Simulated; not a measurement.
# C6H6GeO at 3 levels of theory: results, times and hardware

C6H6GeO (SMILES C#Cc1occ[c]1[GeH3]) has 14 atoms, and is taken here as neutral and with spin multiplicity 1. A run at the CCSD(T)/def2-SVP level (160 basis functions) took 2.1 min, on 2 threads of an Intel Xeon at 2.7 GHz. Every run below took under five minutes.

Neighbour distances include: Ge–C 1.94 Å, C–O 1.35 to 1.37 Å, C–C 1.22 to 1.43 Å, Ge–H 1.53 Å. Single points, computed with an electronic-structure code. Each run used 2 threads of an Intel Xeon at 2.7 GHz.
- MP2 (def2-TZVPP, 349 functions; 16 frozen orbitals): 37 s; energy −2382.36087 hartree, correlation energy −1.42314 hartree
- CCSD(T) (def2-SVP, 160 functions; 16 frozen orbitals): 2.1 min; energy −2381.60101 hartree, correlation energy −1.27086 hartree

No ratio is drawn from the two times, since the runs differ in settings.

Another geometry was used too. Neighbour distances include: Ge–C 1.93 Å, C–O 1.34 to 1.35 Å, C–C 1.20 to 1.42 Å, Ge–H 1.49 Å. Single point, computed with an electronic-structure code. Settings: def2-SVP (160 functions); no search from other starts. r²SCAN-D4 took 5.1 s on 2 threads of an Intel Xeon at 2.7 GHz. Result: energy −2383.70451 hartree, HOMO–LUMO gap 4.07 eV.

The CCSD(T)/def2-SVP run was launched with `dft run input.yaml --threads 2 --pin off --max-ram 5220MiB --events-out events.jsonl --progress --plain --runs-dir runs`.

Times are wall-clock times, each measured once on a shared host, where other jobs can slow it. The times of the program are those of a development build of December 2026. Unless noted, its times include a search for a lower state from other starts. The results hold for the settings shown, and need not be converged.
